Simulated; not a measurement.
# What PBE and MP2 cost for La5

La5 has 5 atoms, and is taken here with a charge of −1 and with spin multiplicity 5, which need not be its ground state. A run at the MP2/def2-TZVPD level (215 basis functions) needed 47 s, on 4 threads of an Arm Neoverse V2, building on an earlier run.

Neighbour distances: La–La 3.51 to 3.68 Å. Single points, run with an electronic-structure code. Settings: def2-TZVPD (215 functions); unrestricted; no search from other starts; core potential; started from an earlier run. Each one ran with 4 threads of an Arm Neoverse V2.

| Method | Energy (hartree) | Correlation energy (hartree) | Wall time | Notes |
| --- | --- | --- | --- | --- |
| PBE-D4 | −157.91901 | – | 57 s |  |
| r²SCAN-D4 | −157.85707 | – | 2.7 min |  |
| HSE06-D4 | −157.77384 | – | 57 s |  |
| PBE0-D4 | −157.77187 | – | 61 s |  |
| r²SCANh-D4 | −157.79074 | – | 3.0 min |  |
| MP2 | −156.61410 | −1.03611 | 47 s | no frozen orbitals |

No ratio to PBE-D4 is drawn for the higher levels, because of a start from an earlier run. The highest filled level lies above zero in at least one run, where the extra charge is then held only by the finite basis. ⟨S²⟩ of the unrestricted determinant reaches 10.58, against 6.00 for a pure spin state.

The MP2 run was launched with `dft run in.yaml --threads 4 --pin off --events-out ev --progress --plain --max-ram 4787MiB`.

Each time is the wall time of a single run on a shared host, where other jobs can slow it. The times of the program are those of a development build of December 2026. The results hold for the settings shown, and need not be converged.
